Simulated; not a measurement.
# SrAlO4 at 2 levels of theory: results, times and hardware

The system is a crystal of composition SrAlO4. A run at the r²SCAN level (6 atoms, 8×10×6 k mesh) needed 2.6 min, on 1 thread of an Intel Xeon Platinum 8259CL (Cascade Lake).

Cell: 6 atoms, space group P2/m, edges of 4.632, 3.151 and 4.937 Å, angles of 90°, 93.1° and 90°, 12.00 Å³ per atom. Single points with forces, stress and populations, run with an electronic-structure code. Settings: an 8×10×6 k mesh; spin-polarised. Each run used 1 thread of an Intel Xeon Platinum 8259CL (Cascade Lake).

| Method | Basis | Gap (eV) | Pressure (GPa) | Largest force (eV/Å) | Net moment (μB) | Wall time | Notes |
| --- | --- | --- | --- | --- | --- | --- | --- |
| PBE | PAW, 420 eV | none | 0.0 | 0.004 | 0.66 | 3.6 min | also bands on a path, DOS, Bader charges and fields on a grid |
| r²SCAN | PAW, 500 eV | none | −3.7 | 0.400 | 1.00 | 2.6 min |  |

No ratio is drawn from the two times, since the runs differ in settings.

The r²SCAN run was launched with `dft run input.yaml --threads 1 --pin off --max-ram 2560MiB --backend cpu --events-out ev --progress --plain --runs-dir out`.

Times are wall-clock times, each measured once on a shared host, where other jobs can slow it. The program was a development build of December 2026, and later builds may differ in speed. With spin, its times can include a search for a lower state. Some runs may not have reached the lowest state. Results belong to these settings; their convergence is not shown here.
